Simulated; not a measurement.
# Timings for Si2HOClF2: r²SCAN, CCSD(T) and more

Si2HOClF2 (SMILES F[Si]O[SiH](F)Cl) has 7 atoms, and is taken here as neutral and with spin multiplicity 1. A run at the CCSD(T)/def2-SVP level (101 basis functions) finished in 8.1 s, on 1 thread of an Intel Xeon 6975P-C (Granite Rapids). Every run below took under ten seconds.

Neighbour distances: Si–Cl 2.05 Å, Si–F 1.60 to 1.63 Å, Si–O 1.64 to 1.67 Å, Si–H 1.47 Å. Single points, run with an electronic-structure code. Each one ran with 1 thread of an Intel Xeon 6975P-C (Granite Rapids).
- PBE0 (def2-SVPD, 152 functions; also forces): 5.4 s; energy −1313.75550 hartree, HOMO–LUMO gap 6.03 eV, dipole 1.21 D
- MP2 (def2-TZVPP, 233 functions; 18 frozen orbitals): 6.9 s; energy −1313.24710 hartree, correlation energy −1.12589 hartree
- CCSD(T) (def2-SVP, 101 functions; 18 frozen orbitals): 8.1 s; energy −1312.28203 hartree, correlation energy −0.89843 hartree

No ratio to PBE0/def2-SVPD is drawn for MP2/def2-TZVPP or CCSD(T)/def2-SVP, since the runs differ in settings.

Another geometry was used too. Neighbour distances: Si–Cl 1.99 Å, Si–F 1.60 to 1.63 Å, Si–O 1.61 to 1.62 Å, Si–H 1.44 Å. Single point, computed with an electronic-structure code. Settings: def2-SVP (101 functions); no search from other starts. r²SCAN-D4 took 1.7 s on 1 thread of an Intel Xeon 6975P-C (Granite Rapids). Result: energy −1314.18148 hartree, HOMO–LUMO gap 4.41 eV.

The CCSD(T)/def2-SVP run was launched with `dft run input.yaml --threads 1 --pin off --max-ram 2610MiB --events-out events.jsonl --progress --plain --runs-dir runs`.

Each time is the wall time of a single run on a shared host, where other jobs can slow it. The program was a development build of December 2026, and later builds may differ in speed. Unless noted, its times include a search for a lower state from other starts. Results belong to these settings; their convergence is not shown here.
